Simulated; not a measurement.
How long does CCSD(T) take for CH3OSbSi?

CH3OSbSi has 7 atoms, and is taken here as neutral and with spin multiplicity 3, which need not be its ground state. A run at the CCSD(T)/def2-SVP level (87 basis functions) needed 44 s, on 1 thread of an Arm Neoverse V1. Every run below took under a minute.

Neighbour distances: Si–Sb 2.57 Å, Si–O 1.54 Å, Si–C 1.87 Å, C–H 1.10 Å. Single points, computed with an electronic-structure code. Settings: unrestricted; core potential. Each run used 1 thread of an Arm Neoverse V1.

Method   Basis                       Energy (hartree)  Correlation energy (hartree)  Dipole (D)  Wall time  Notes
PBE0     def2-TZVPD (203 functions)  −644.70442        –                             4.47        21 s       also forces
MP2      def2-TZVPP (196 functions)  −643.58596        −0.82773                      –           35 s       11 frozen orbitals
CCSD(T)  def2-SVP (87 functions)     −643.04880        −0.55040                      –           44 s       11 frozen orbitals

No ratio to PBE0/def2-TZVPD is drawn for MP2/def2-TZVPP or CCSD(T)/def2-SVP, since the runs differ in settings.

The CCSD(T)/def2-SVP run was launched with:
    dft run input.yaml --threads 1 --pin off --max-ram 2610MiB --events-out events.jsonl --progress --plain --runs-dir runs

Each time is the wall time of a single run on a shared host, where other jobs can slow it. The program was a development build of December 2026, and later builds may differ in speed. Unless noted, its times include a search for a lower state from other starts. The results hold for the settings shown, and need not be converged.
